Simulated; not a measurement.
# CH5InSi: results and run times by method

CH5InSi has 8 atoms, and is taken here with a charge of +1 and with spin multiplicity 2. A run at the r²SCAN-D4/def2-SVP level (83 basis functions) finished in 4.5 s, on 1 thread of an Intel Xeon at 2.7 GHz. Every run below took under ten seconds.

Neighbour distances: In–Si 3.02 Å, Si–C 1.92 Å, C–H 1.09 Å. No bond of normal length joins CH3InSi, H and H, which come within 0.81 Å. Single points, run with an electronic-structure code. Settings: unrestricted. Each one ran with 1 thread of an Intel Xeon at 2.7 GHz.
- r²SCAN-D4 (def2-SVP, 83 functions; no search from other starts; core potential): 4.5 s; energy −520.30836 hartree
- HF (STO-3G, 46 functions): 5.1 s; energy −6008.55436 hartree

No ratio is drawn from the two times, since the runs differ in settings.

The r²SCAN-D4/def2-SVP run was launched with `dft run input.yaml --threads 1 --pin off --max-ram 2610MiB --events-out events.jsonl --progress --plain --runs-dir runs`.

Times are wall-clock times, each measured once on a shared host, where other jobs can slow it. The times of the program are those of a development build of December 2026. Unless noted, its times include a search for a lower state from other starts. Results belong to these settings; their convergence is not shown here.
